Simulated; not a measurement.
# BaF2 at 3 levels of theory: results, times and hardware

The system is a crystal of composition BaF2. A relaxation of cell and atoms at the r²SCAN level (12 atoms, 4×6×4 k mesh) took 4.1 min, on 1 thread of a virtual AMD Turin (Zen 5). Every run below took under five minutes.

Starting cell: 12 atoms, space group Pnma, edges of 6.714, 4.053 and 7.979 Å, angles of 90°, 18.09 Å³ per atom. Relaxations of cell and atoms, run with an electronic-structure code. Settings: a 4×6×4 k mesh; no spin polarisation.

| Method | Basis | Relaxed volume (Å³/atom) | Gap (eV) | Wall time | Hardware |
| --- | --- | --- | --- | --- | --- |
| PBE | PAW, 420 eV | 18.57 | 6.96 | 4.1 min | 1 thread, Intel Xeon Platinum 8488C (Sapphire Rapids) |
| PBEsol | PAW, 420 eV | 17.46 | 7.06 | 62 s | 4 threads, Arm Neoverse V1 |
| r²SCAN | PAW, 500 eV | 17.87 | 7.75 | 4.1 min | 1 thread, virtual AMD Turin (Zen 5) |

No ratio to PBE is drawn for r²SCAN, since the runs differ in hardware and settings.

The r²SCAN run was launched with `dft run input.yaml --threads 1 --pin off --max-ram 3072MiB --backend cpu --events-out ev --progress --plain --runs-dir out`.

Times are wall-clock times, each measured once on a shared host, where other jobs can slow it. The program was a development build of December 2026, and later builds may differ in speed. Gaps are read on the k mesh, which can miss the band edges. The results hold for the settings shown, and need not be converged.
